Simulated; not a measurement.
# The cost of calculations on Ba3Ca

The system is a crystal of composition Ba3Ca. A relaxation of cell and atoms at the r²SCAN level (4 atoms, 10×10×10 k mesh) needed 14 min, on 1 thread of a virtual AMD Turin (Zen 5).

Starting cell: 4 atoms, space group I4/mmm, edges of 7.738 Å, angles of 133.1°, 133.1° and 68.5°, 60.61 Å³ per atom. Relaxations of cell and atoms, computed with an electronic-structure code. Settings: a 10×10×10 k mesh; no spin polarisation.

| Method | Basis | Relaxed volume (Å³/atom) | Gap (eV) | Wall time | Hardware |
| --- | --- | --- | --- | --- | --- |
| PBE | PAW, 420 eV | 58.09 | none | 2.8 min | 1 thread, AMD EPYC 7B13 (Zen 3) |
| r²SCAN | PAW, 500 eV | 58.73 | none | 14 min | 1 thread, virtual AMD Turin (Zen 5) |

No ratio is drawn from the two times, since the runs differ in hardware and settings.

The r²SCAN run was launched with `dft run input.yaml --threads 1 --pin off --max-ram 3072MiB --backend cpu --events-out ev --progress --plain --runs-dir out`.

Times are wall-clock times, each measured once on a host shared with other jobs, which makes it rough. The program was a development build of December 2026, and later builds may differ in speed. Results belong to these settings; their convergence is not shown here.
